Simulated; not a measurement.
What r²SCAN and CCSD(T) cost for C5H3NOS

C5H3NOS (SMILES C#Cc1cc(=O)s[nH]1) has 11 atoms, and is taken here as neutral and with spin multiplicity 1. A run at the CCSD(T)/def2-SVP level (131 basis functions) needed 60 s, on 2 threads of an Intel Xeon at 2.5 GHz (Skylake/Cascade Lake). Every run below took under five minutes.

Neighbour distances include: N–S 1.71 Å, C–S 1.92 Å, C–O 1.21 Å, C–N 1.37 Å. Single points, computed with an electronic-structure code. Each one ran with 2 threads of an Intel Xeon at 2.5 GHz (Skylake/Cascade Lake).

Method   Basis                       Energy (hartree)  Correlation energy (hartree)  Wall time  Notes
MP2      def2-TZVPP (301 functions)  −719.32997        −1.37149                      41 s       12 frozen orbitals
CCSD(T)  def2-SVP (131 functions)    −718.64152        −1.19337                      60 s       12 frozen orbitals

No cost ratio is given, since the runs differ in settings.

Another geometry was used too. Neighbour distances include: N–S 1.69 Å, C–S 1.84 Å, C–O 1.20 Å, C–N 1.35 Å. Single point, computed with an electronic-structure code. Settings: def2-SVP (131 functions); no search from other starts. r²SCAN-D4 took 5.7 s on 2 threads of an Intel Xeon at 2.5 GHz (Skylake/Cascade Lake). Result: energy −719.85270 hartree, HOMO–LUMO gap 3.25 eV.

The CCSD(T)/def2-SVP run was launched with:
    dft run input.yaml --threads 2 --pin off --max-ram 5220MiB --events-out events.jsonl --progress --plain --runs-dir runs

Each time is the wall time of a single run on a host shared with other jobs, which makes it rough. The program was a development build of December 2026, and later builds may differ in speed. Unless noted, its times include a search for a lower state from other starts. The results hold for the settings shown, and need not be converged.
